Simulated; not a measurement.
# What r²SCAN and CCSD(T) cost for SiNH3F

SiNH3F (SMILES [NH3+][Si]F) has 6 atoms, and is taken here with a charge of +1 and with spin multiplicity 3, which need not be its ground state. A run at the CCSD(T)/def2-TZVPP level (146 basis functions) needed 45 s, on 1 thread of an Intel Xeon 6975P-C (Granite Rapids).

Neighbour distances: Si–F 1.60 Å, Si–N 1.91 Å, N–H 1.03 Å. Single point, run with an electronic-structure code. Settings: def2-TZVPP (146 functions); unrestricted. CCSD(T) (7 frozen orbitals) took 45 s on 1 thread of an Intel Xeon 6975P-C (Granite Rapids). Result: energy −444.95721 hartree, correlation energy −0.56711 hartree.

Another geometry was used too. Neighbour distances: Si–F 1.59 Å, Si–N 1.96 Å, N–H 1.02 to 1.03 Å. Single point, run with an electronic-structure code. Settings: def2-SVP (61 functions); unrestricted; no search from other starts. r²SCAN-D4 took 1.1 s on 1 thread of an Intel Xeon 6975P-C (Granite Rapids). Result: energy −445.25498 hartree.

The CCSD(T)/def2-TZVPP run was launched with `dft run input.yaml --threads 1 --pin off --max-ram 2610MiB --events-out events.jsonl --progress --plain --runs-dir runs`.

Each time is the wall time of a single run on a shared host, where other jobs can slow it. The times of the program are those of a development build of December 2026. Unless noted, its times include a search for a lower state from other starts. Results belong to these settings; their convergence is not shown here.
